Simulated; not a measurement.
# The cost of calculations on B64AsN63

The system is a supercell of composition B64AsN63 with a charge of −1 per cell. A run at the HSE06 level (128 atoms, 1×1×1 shifted k mesh) took 55 s, on one NVIDIA H100 GPU and 4 threads of an AMD EPYC 7R13 (Zen 3), building on an earlier run. Every run below took under a minute.

Cell: 128 atoms, edges of 9.953, 9.953 and 12.991 Å, angles of 90°, 90° and 120°, 8.71 Å³ per atom. Single points with forces, computed with an electronic-structure code. Settings: spin-polarised; total moment held. Each run used one NVIDIA H100 GPU and 4 threads of an AMD EPYC 7R13 (Zen 3).
- PBE (plane waves to 420 eV with PAW (an earlier set); 2×2×2 shifted mesh; started from an earlier run; also populations, field gradients and analysis of states): 23 s; gap 0.33 eV, largest force 0.112 eV/Å, net moment 1.00 μB
- r²SCAN (plane waves to 500 eV with PAW (an earlier set); 1×1×1 shifted mesh): 6.5 s; gap 0.64 eV, largest force 0.239 eV/Å, net moment 1.00 μB
- HSE06 (plane waves to 420 eV with PAW (an earlier set); 1×1×1 shifted mesh; started from an earlier run; also populations, field gradients and analysis of states): 55 s; gap 0.96 eV, largest force 0.201 eV/Å, net moment 1.00 μB

No ratio to PBE is drawn for r²SCAN or HSE06, since the runs differ in settings.

Times are wall-clock times, each measured once on a shared host, where other jobs can slow it. Other jobs may have used the GPU too. The program was a development build of December 2026, and later builds may differ in speed. With spin, its times can include a search for a lower state. Gaps lie between the cell's highest filled and lowest empty level on the k mesh. The 1×1×1 mesh is coarse, and a denser one would cost more. Results belong to these settings; their convergence is not shown here.
